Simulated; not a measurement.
# What MP2 and CCSD(T) cost for C4H6AlF

C4H6AlF (SMILES [CH][C][CH]1[F+][AlH-]1[CH3]) has 12 atoms, and is taken here as neutral and with spin multiplicity 1. A run at the CCSD(T)/def2-SVP level (118 basis functions) needed 17 s, on 2 threads of an Intel Xeon Platinum 8488C (Sapphire Rapids).

Neighbour distances include: Al–F 1.91 Å, Al–C 1.95 to 2.00 Å, C–F 1.64 Å, C–C 1.22 to 1.42 Å. Single points, run with an electronic-structure code. Hardware for each run: 2 threads of an Intel Xeon Platinum 8488C (Sapphire Rapids).

| Method | Basis | Energy (hartree) | Correlation energy (hartree) | Wall time | Notes |
| --- | --- | --- | --- | --- | --- |
| MP2 | def2-TZVPP (281 functions) | −497.31876 | −0.97405 | 15 s | 10 frozen orbitals |
| CCSD(T) | def2-SVP (118 functions) | −496.81828 | −0.85661 | 17 s | 10 frozen orbitals |

No ratio is drawn from the two times, since the runs differ in settings.

The CCSD(T)/def2-SVP run was launched with `dft run input.yaml --threads 2 --pin off --max-ram 5220MiB --events-out events.jsonl --progress --plain --runs-dir runs`.

Times are wall-clock times, each measured once on a host shared with other jobs, which makes it rough. The times of the program are those of a development build of December 2026. Unless noted, its times include a search for a lower state from other starts. The results hold for the settings shown, and need not be converged.
